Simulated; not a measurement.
# Timings for C6N6Os: PBE, RPA@PBE and more

C6N6Os has 13 atoms, and is taken here with a charge of −4 and with spin multiplicity 1. A run at the RPA@PBE/def2-SVPD level (275 basis functions) finished in 15 s, on 6 threads of an Intel Xeon at 2.7 GHz, building on an earlier run. Every run below took under a minute.

Neighbour distances: Os–C 2.10 Å, C–N 1.20 Å. Single points, run with an electronic-structure code. Settings: no search from other starts; core potential; started from an earlier run. Each one ran with 6 threads of an Intel Xeon at 2.7 GHz.
- PBE-D4 (def2-SVPD, 275 functions): 3.8 s; energy −646.56278 hartree, HOMO–LUMO gap 4.20 eV
- r²SCAN-D4 (def2-TZVPD, 487 functions; also forces): 14 s; energy −647.51261 hartree, HOMO–LUMO gap 1.47 eV
- PBE0-D4 (def2-SVPD, 275 functions): 7.0 s; energy −646.46577 hartree, HOMO–LUMO gap 5.86 eV
- MP2 (def2-SVPD, 275 functions; 12 frozen orbitals): 9.0 s; energy −645.20281 hartree, correlation energy −2.26419 hartree
- RPA@PBE (def2-SVPD, 275 functions; 12 frozen orbitals): 15 s; energy −646.02599 hartree, correlation energy −3.24586 hartree

No ratio to PBE-D4/def2-SVPD is drawn for the higher levels, because of different settings or a start from an earlier run. The highest filled level lies above zero in at least one run, where the extra charge is then held only by the finite basis.

The RPA@PBE/def2-SVPD run was launched with `dft run in.yaml --threads 6 --pin off --events-out ev --progress --plain --max-ram 7833MiB`.

Each time is the wall time of a single run on a host shared with other jobs, which makes it rough. The program was a development build of December 2026, and later builds may differ in speed. Results belong to these settings; their convergence is not shown here.
